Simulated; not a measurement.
How long does CCSDT(Q) take for ZrS?

ZrS has 2 atoms, and is taken here with a charge of +1 and with spin multiplicity 8, which need not be its ground state. A run at the CCSDT(Q)/def2-TZVPP level (98 basis functions) took 17 s, on one NVIDIA H100 GPU and 2 threads of an AMD EPYC 7R13 (Zen 3). Every run below took under a minute.

Neighbour distances: Zr–S 2.79 Å. Single points, run with an electronic-structure code. Settings: def2-TZVPP (98 functions); unrestricted; core potential.

Method    Energy (hartree)  Correlation energy (hartree)  Wall time  Hardware                                            Notes
PBE       −444.44202        –                             5.5 s      1 × NVIDIA H100 + 2 threads, AMD EPYC 7R13 (Zen 3)
r²SCAN    −444.60793        –                             14 s       1 × NVIDIA H100 + 2 threads, AMD EPYC 7R13 (Zen 3)
HF        −443.57761        –                             6.0 s      1 thread, AMD EPYC 7R13 (Zen 3)
B3LYP     −444.62869        –                             3.5 s      1 × NVIDIA H100 + 2 threads, AMD EPYC 7R13 (Zen 3)
PBE0      −444.45861        –                             3.8 s      1 × NVIDIA H100 + 2 threads, AMD EPYC 7R13 (Zen 3)
ωB97M-V   −444.48993        –                             8.5 s      1 × NVIDIA H100 + 2 threads, AMD EPYC 7R13 (Zen 3)
B2PLYP    −444.31722        –                             2.0 s      1 × NVIDIA H100 + 2 threads, AMD EPYC 7R13 (Zen 3)  9 frozen orbitals
RPA@PBE   −443.86146        −0.30238                      5.5 s      1 × NVIDIA H100 + 2 threads, AMD EPYC 7R13 (Zen 3)  9 frozen orbitals
CCSD(T)   −443.73693        −0.15931                      14 s       1 × NVIDIA H100 + 2 threads, AMD EPYC 7R13 (Zen 3)  9 frozen orbitals
CCSDT(Q)  −443.73822        −0.16060                      17 s       1 × NVIDIA H100 + 2 threads, AMD EPYC 7R13 (Zen 3)  9 frozen orbitals

No ratio to PBE is drawn for the higher levels, because of searches for a lower state. CCSDT(Q) lies 1.29 millihartree below CCSD(T).

The CCSDT(Q) run was launched with:
    dft run in.yaml --threads 2 --pin off --events-out ev --progress --plain --max-ram 16896MiB --backend cuda --devices 0, --max-vram 18GiB

Times are wall-clock times, each measured once on a shared host, where other jobs can slow it. Other jobs may have used the GPU too. The program was a development build of December 2026, and later builds may differ in speed. Unless noted, its times include a search for a lower state from other starts. Results belong to these settings; their convergence is not shown here.
